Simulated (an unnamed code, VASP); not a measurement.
# What r²SCAN cost for LuTlTe2

The system is a crystal of composition LuTlTe2. A relaxation of cell and atoms at the r²SCAN+rVV10 level (8 atoms, 6×6×6 k mesh) took 2.1 min in the unnamed code, on 4 threads of an Arm Neoverse V1.

Starting cell: 8 atoms, space group I4_1/amd, edges of 7.749 Å, angles of 132°, 132° and 70.2°, 31.46 Å³ per atom. Relaxation of cell and atoms, computed with the unnamed code. Settings: plane waves to 500 eV with PAW; a 6×6×6 k mesh; no spin polarisation. r²SCAN+rVV10 took 2.1 min on 4 threads of an Arm Neoverse V1. Result: relaxed volume 32.33 Å³/atom, gap 0.79 eV.

The cell is the same as at the start above. Single point with forces and stress, run with VASP 6.6.1. Settings: plane waves to 600 eV with PAW (Lu, Te, Tl_d); a 6×6×6 k mesh; no spin polarisation; PBEsol. Result: gap 0.42 eV, pressure 0.1 GPa, largest force 0.018 eV/Å.

The r²SCAN+rVV10 run was launched with `dft run input.yaml --threads 4 --pin off --max-ram 4608MiB --backend cpu --events-out ev --progress --plain --runs-dir out`.

Times are wall-clock times, each measured once on a host shared with other jobs, which makes it rough. The unnamed code was a development build of December 2026, and later builds may differ in speed. Gaps are read on the k mesh, which can miss the band edges. The results hold for the settings shown, and need not be converged.
